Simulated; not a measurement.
# Timings for ZrCl2: PBE and r²SCAN

The system is a crystal of composition ZrCl2. A relaxation of cell and atoms at the r²SCAN level (3 atoms, 12×12×12 k mesh) finished in 4.5 min, on 1 thread of an Arm Neoverse V1. Every run below took under five minutes.

Starting cell: 3 atoms, space group R3m, edges of 6.943 Å, angles of 28.4°, 22.28 Å³ per atom. Relaxations of cell and atoms, computed with an electronic-structure code. Settings: a 12×12×12 k mesh; no spin polarisation. Hardware for each run: 1 thread of an Arm Neoverse V1.
- PBE-D3(BJ) (plane waves to 420 eV with PAW): 2.3 min; relaxed volume 21.15 Å³/atom, gap 0.87 eV
- r²SCAN (plane waves to 500 eV with PAW): 4.5 min; relaxed volume 22.53 Å³/atom, gap 1.10 eV

No ratio is drawn from the two times, since the runs differ in settings.

The r²SCAN run was launched with `dft run input.yaml --threads 1 --pin off --max-ram 2560MiB --backend cpu --events-out ev --progress --plain --runs-dir out`.

Each time is the wall time of a single run on a shared host, where other jobs can slow it. The times of the program are those of a development build of December 2026. Gaps are read on the k mesh, which can miss the band edges. The results hold for the settings shown, and need not be converged.
